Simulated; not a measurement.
# The cost of calculations on AlBNH

AlBNH has 4 atoms, and is taken here with a charge of +1 and with spin multiplicity 4, which need not be its ground state. A run at the CCSDT(Q)/cc-pVDZ level (51 basis functions) finished in 1.9 min, on 1 thread of an AMD EPYC. Every run below took under five minutes.

Neighbour distances: Al–N 1.78 Å, B–N 1.26 Å, Al–H 1.60 Å. Single points, computed with an electronic-structure code. Settings: cc-pVDZ (51 functions); unrestricted. Each one ran with 1 thread of an AMD EPYC.

| Method | Energy (hartree) | Correlation energy (hartree) | Wall time | Notes |
| --- | --- | --- | --- | --- |
| PBE | −321.90370 | – | 19 s |  |
| r²SCAN | −322.07974 | – | 24 s |  |
| HF | −321.24178 | – | 5.5 s |  |
| B3LYP | −322.16879 | – | 5.5 s |  |
| HSE06 | −321.91944 | – | 6.5 s |  |
| ωB97M-V | −322.09370 | – | 30 s |  |
| B2PLYP | −321.94386 | – | 12 s | 7 frozen orbitals |
| MP2 | −321.43633 | −0.19454 | 11 s | 7 frozen orbitals |
| RPA@PBE | −321.61212 | −0.42723 | 20 s | 7 frozen orbitals |
| CCSD(T) | −321.47259 | −0.23081 | 24 s | 7 frozen orbitals |
| CCSDT(Q) | −321.47489 | −0.23310 | 1.9 min | 7 frozen orbitals |

No ratio to PBE is drawn for the higher levels, because of different settings or searches for a lower state. CCSDT(Q) lies 2.30 millihartree below CCSD(T). The T1 diagnostic reaches 0.046, so coupled cluster is less dependable here than usual.

The CCSDT(Q) run was launched with `dft run in.yaml --threads 1 --pin off --events-out ev --progress --plain --max-ram 2393MiB`.

Each time is the wall time of a single run on a shared host, where other jobs can slow it. The times of the program are those of a development build of December 2026. Unless noted, its times include a search for a lower state from other starts. The results hold for the settings shown, and need not be converged.
